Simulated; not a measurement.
Timings for Zn32NSe31: PBEsol and HSE06

The system is a supercell of composition Zn32NSe31 with a charge of +1 per cell. A run at the HSE06 level (64 atoms, 1×1×1 shifted k mesh) needed 2.7 min, on one NVIDIA GB300 GPU and 8 threads of an Arm Neoverse V2. Every run below took under five minutes.

Cell: 64 atoms, edges of 11.267 Å, angles of 90°, 22.35 Å³ per atom. Single point with forces, populations and analysis of states, run with an electronic-structure code. Settings: plane waves to 420 eV with PAW; a 1×1×1 shifted k mesh; spin-polarised; symmetry off. HSE06 took 2.7 min on one NVIDIA GB300 GPU and 8 threads of an Arm Neoverse V2. Result: gap 0.25 eV, largest force 0.039 eV/Å, net moment 2.00 μB.

At one k point in this cell, the results of HSE06 may be off.

Starting cell: 64 atoms, edges of 11.267 Å, angles of 90°, 22.35 Å³ per atom. Its atoms' positions may differ from those above. Relaxation of the atoms, computed with an electronic-structure code. Further output: populations. Settings: plane waves to 420 eV with PAW; a 1×1×1 shifted k mesh; spin-polarised; symmetry off. PBEsol took 17 s on one NVIDIA GB300 GPU and 8 threads of an Arm Neoverse V2. Result: gap 0.04 eV, net moment 1.58 μB.

The HSE06 run was launched with:
    dft run in.yaml --threads 8 --pin off --max-ram 118750MiB --runs-dir r --events-out ev --progress --plain --backend cuda --devices 0,

Each time is the wall time of a single run on a host shared with other jobs, which makes it rough. Other jobs may have used the GPU too. The times of the program are those of a development build of December 2026. With spin, its times can include a search for a lower state. Gaps lie between the cell's highest filled and lowest empty level on the k mesh. Results belong to these settings; their convergence is not shown here.
